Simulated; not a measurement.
# How long does PBE0 take for C3H7BF2?

C3H7BF2 (SMILES CCCB(F)F) has 13 atoms, and is taken here as neutral and with spin multiplicity 3, which need not be its ground state. A run at the PBE0/def2-SVPD level (182 basis functions) finished in 23 s, on 2 threads of an Intel Xeon at 2.5 GHz (Skylake/Cascade Lake). Every run below took under a minute.

Neighbour distances: B–F 1.33 Å, C–C 1.53 Å, B–C 1.56 Å, C–H 1.10 to 1.11 Å. Single point, run with an electronic-structure code. Settings: def2-SVPD (182 functions); unrestricted. PBE0 took 23 s on 2 threads of an Intel Xeon at 2.5 GHz (Skylake/Cascade Lake). Result: energy −342.32706 hartree.

Another geometry was used too. Neighbour distances: B–F 1.32 Å, C–C 1.52 to 1.54 Å, B–C 1.58 Å, C–H 1.09 Å. Single point, computed with an electronic-structure code. Settings: def2-SVP (119 functions); unrestricted; no search from other starts. r²SCAN-D4 took 7.2 s on 2 threads of an Intel Xeon at 2.5 GHz (Skylake/Cascade Lake). Result: energy −342.50051 hartree.

The PBE0/def2-SVPD run was launched with `dft run input.yaml --threads 2 --pin off --max-ram 4350MiB --events-out events.jsonl --progress --plain --runs-dir runs`.

Each time is the wall time of a single run on a host shared with other jobs, which makes it rough. The program was a development build of December 2026, and later builds may differ in speed. Unless noted, its times include a search for a lower state from other starts. Results belong to these settings; their convergence is not shown here.
